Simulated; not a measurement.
CdHSF: results and run times by method

CdHSF has 4 atoms, and is taken here as neutral and with spin multiplicity 3, which need not be its ground state. A run at the PBE0/def2-TZVPD level (135 basis functions) took 3.3 s, on 2 threads of an Intel Xeon 6975P-C (Granite Rapids). Every run below took under ten seconds.

Neighbour distances: Cd–S 3.10 Å, Cd–F 2.23 Å, S–H 1.33 Å. Single points, run with an electronic-structure code. Settings: unrestricted. Each run used 2 threads of an Intel Xeon 6975P-C (Granite Rapids).

Method     Basis                    Energy (hartree)  Wall time  Notes
r²SCAN-D4  def2-SVP (68 functions)  −666.08348        1.9 s      no search from other starts; core potential
HF         STO-3G (42 functions)    −5903.26817       1.9 s

No cost ratio is given, since the runs differ in settings.

Another geometry was used too. Neighbour distances: Cd–S 2.32 Å, Cd–F 1.93 Å, S–H 1.35 Å. Single point, run with an electronic-structure code. Settings: def2-TZVPD (135 functions); unrestricted; core potential. PBE0 took 3.3 s on 2 threads of an Intel Xeon 6975P-C (Granite Rapids). Result: energy −666.11337 hartree.

The PBE0/def2-TZVPD run was launched with:
    dft run input.yaml --threads 2 --pin off --max-ram 5220MiB --events-out events.jsonl --progress --plain --runs-dir runs

Times are wall-clock times, each measured once on a host shared with other jobs, which makes it rough. The program was a development build of December 2026, and later builds may differ in speed. Unless noted, its times include a search for a lower state from other starts. The results hold for the settings shown, and need not be converged.
